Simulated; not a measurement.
# How long does r²SCAN take for C2HLiN?

C2HLiN (SMILES [Li][C+]=C=N) has 5 atoms, and is taken here with a charge of +1 and with spin multiplicity 1. A run at the r²SCAN-D4/def2-SVP level (56 basis functions) needed 2.9 s, on 1 thread of an AMD EPYC (Zen 3).

Neighbour distances: C–N 1.20 Å, C–C 1.29 Å, Li–C 2.03 Å, N–H 1.00 Å. Single points, computed with an electronic-structure code. Each run used 1 thread of an AMD EPYC (Zen 3).

| Method | Basis | Energy (hartree) | Wall time | Notes |
| --- | --- | --- | --- | --- |
| r²SCAN-D4 | def2-SVP (56 functions) | −138.50450 | 2.9 s | no search from other starts |
| HF | STO-3G (21 functions) | −136.11011 | 0.98 s |  |

No cost ratio is given, since the runs differ in settings.

The r²SCAN-D4/def2-SVP run was launched with `dft run input.yaml --threads 1 --pin off --max-ram 2610MiB --events-out events.jsonl --progress --plain --runs-dir runs`.

Times are wall-clock times, each measured once on a shared host, where other jobs can slow it. The times of the program are those of a development build of December 2026. Unless noted, its times include a search for a lower state from other starts. The results hold for the settings shown, and need not be converged.
